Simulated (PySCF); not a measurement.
# How long does PBE0 take for C4H7GeN?

C4H7GeN (SMILES N#[C][GeH]1[CH2]C[CH2]1) has 13 atoms, and is taken here as neutral and with spin multiplicity 1. An NMR calculation at the PBE0/pcSseg-1 level (161 basis functions) needed 16 s in PySCF, on 1 thread of an Arm Neoverse V2. Every run below took under a minute.

Neighbour distances include: Ge–C 1.93 to 2.00 Å, C–N 1.15 Å, C–C 1.54 Å, Ge–H 1.52 Å. NMR calculations, run with PySCF 2.14.0 (with in-house routines). Settings: density fitting. Each one ran with 1 thread of an Arm Neoverse V2.

| Method | Basis | Mean C shielding (ppm) | Mean H shielding (ppm) | HOMO–LUMO gap (eV) | Wall time | Notes |
| --- | --- | --- | --- | --- | --- | --- |
| PBE0 | pcSseg-1 (161 functions) | 135.9 | 29.00 | 7.69 | 16 s | also field gradients |
| WP04 | 6-31G* (116 functions) | 137.0 | 30.04 | 6.84 | 19 s |  |

No ratio is drawn from the two times, since the runs differ in settings.

Each time is the wall time of a single run on a host shared with other jobs, which makes it rough. Results belong to these settings; their convergence is not shown here.
